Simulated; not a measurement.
# The cost of calculations on Na31MoF32

The system is a supercell of composition Na31MoF32 with a charge of +2 per cell. A run at the HSE06 level (64 atoms, 1×1×1 shifted k mesh) took 18 s, on one NVIDIA GB200 GPU and 8 threads of an Arm Neoverse V2.

Cell: 64 atoms, edges of 9.260 Å, angles of 90°, 12.41 Å³ per atom. Single point with forces, populations and analysis of states, computed with an electronic-structure code. Settings: plane waves to 420 eV with PAW; a 1×1×1 shifted k mesh; spin-polarised; symmetry off. HSE06 took 18 s on one NVIDIA GB200 GPU and 8 threads of an Arm Neoverse V2. Result: gap 4.71 eV, largest force 0.034 eV/Å, net moment 3.00 μB.

Starting cell: 64 atoms, edges of 9.260 Å, angles of 90°, 12.41 Å³ per atom. Its atoms' positions may differ from those above. Relaxation of the atoms, computed with an electronic-structure code. Further output: populations. Settings: plane waves to 420 eV with PAW; a 1×1×1 shifted k mesh; spin-polarised; symmetry off. PBEsol took 6.5 s on one NVIDIA GB200 GPU and 8 threads of an Arm Neoverse V2. Result: gap 2.12 eV, net moment 3.00 μB.

The HSE06 run was launched with `dft run in.yaml --threads 8 --pin off --max-ram 118750MiB --runs-dir r --events-out ev --progress --plain --backend cuda --devices 0, --max-vram 170GiB`.

Times are wall-clock times, each measured once on a host shared with other jobs, which makes it rough. Other jobs may have used the GPU too. The program was a development build of December 2026, and later builds may differ in speed. With spin, its times can include a search for a lower state. Gaps lie between the cell's highest filled and lowest empty level on the k mesh. Results belong to these settings; their convergence is not shown here.
